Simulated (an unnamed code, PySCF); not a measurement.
What PBE and CCSD(T) cost for CH4Sn

CH4Sn has 6 atoms, and is taken here as neutral and with spin multiplicity 1. A run at the CCSD(T)/def2-TZVPP level (137 basis functions) finished in 15 s in the unnamed code, on 2 threads of an Arm Neoverse V2.

Neighbour distances: Sn–C 2.19 Å, Sn–H 1.78 Å, C–H 1.09 Å. Single points, computed with the unnamed code. Settings: core potential. Each one ran with 2 threads of an Arm Neoverse V2.

Method     Basis                       Energy (hartree)  Correlation energy (hartree)  HOMO–LUMO gap (eV)  Wall time  Notes
BLYP-D4    def2-TZVPP (137 functions)  −254.72838        –                             –                   1.1 s
PBE-D4     def2-TZVPP (137 functions)  −254.73427        –                             –                   1.1 s
B97M-V     def2-TZVPP (137 functions)  −254.79524        –                             –                   5.5 s
r²SCAN-D4  def2-TZVPP (137 functions)  −254.84667        –                             –                   2.4 s
B3LYP-D4   def2-TZVPP (137 functions)  −254.88397        –                             –                   1.3 s
PBE0-D4    def2-TZVPP (137 functions)  −254.75010        –                             3.61                1.3 s
ωB97M-V    def2-TZVPP (137 functions)  −254.71439        –                             –                   4.8 s
B2PLYP     def2-TZVPP (137 functions)  −254.54531        –                             –                   2.5 s      5 frozen orbitals
MP2        def2-QZVPP (259 functions)  −254.25445        −0.71941                      –                   6.5 s      5 frozen orbitals
RPA@PBE    def2-TZVPP (137 functions)  −254.27600        −0.77201                      –                   2.8 s      5 frozen orbitals
CCSD(T)    def2-TZVPP (137 functions)  −254.06057        −0.52920                      –                   15 s       5 frozen orbitals

At the same numerical settings on the same kind of machine, B2PLYP/def2-TZVPP took about 2.2 times as long as PBE-D4/def2-TZVPP, RPA@PBE/def2-TZVPP about 2.6 times and CCSD(T)/def2-TZVPP about 13 times. No ratio to PBE-D4/def2-TZVPP is drawn for MP2/def2-QZVPP, since the runs differ in settings.

Neighbour distances: Sn–C 2.19 Å, Sn–H 1.78 Å, C–H 1.09 Å. Single points, computed with PySCF 2.14.0. Settings: def2-TZVPP (137 functions); density fitting; core potential. Each one ran with 1 thread of an Intel Xeon at 2.3 GHz.

Method     Energy (hartree)  Correlation energy (hartree)  HOMO–LUMO gap (eV)  Dipole (D)  Notes
PBE-D4     −254.73434        –                             1.89                0.60
r²SCAN-D4  −254.84671        –                             2.26                0.60
PBE0-D4    −254.75015        –                             3.61                0.57
PBE-QIDH   −254.54212        –                             –                   –           5 frozen orbitals
MP2        −254.02814        −0.49683                      –                   –           5 frozen orbitals
CCSD(T)    −254.06049        −0.52918                      –                   –           5 frozen orbitals

MP2 gives 94 % of the correlation energy of CCSD(T).

The CCSD(T)/def2-TZVPP (unnamed code) run was launched with:
    dft run in.yaml --threads 2 --pin off --events-out ev --progress --plain --max-ram 4352MiB

Each time is the wall time of a single run on a shared host, where other jobs can slow it. The unnamed code was a development build of December 2026, and later builds may differ in speed. Unless noted, its times include a search for a lower state from other starts. The results hold for the settings shown, and need not be converged.
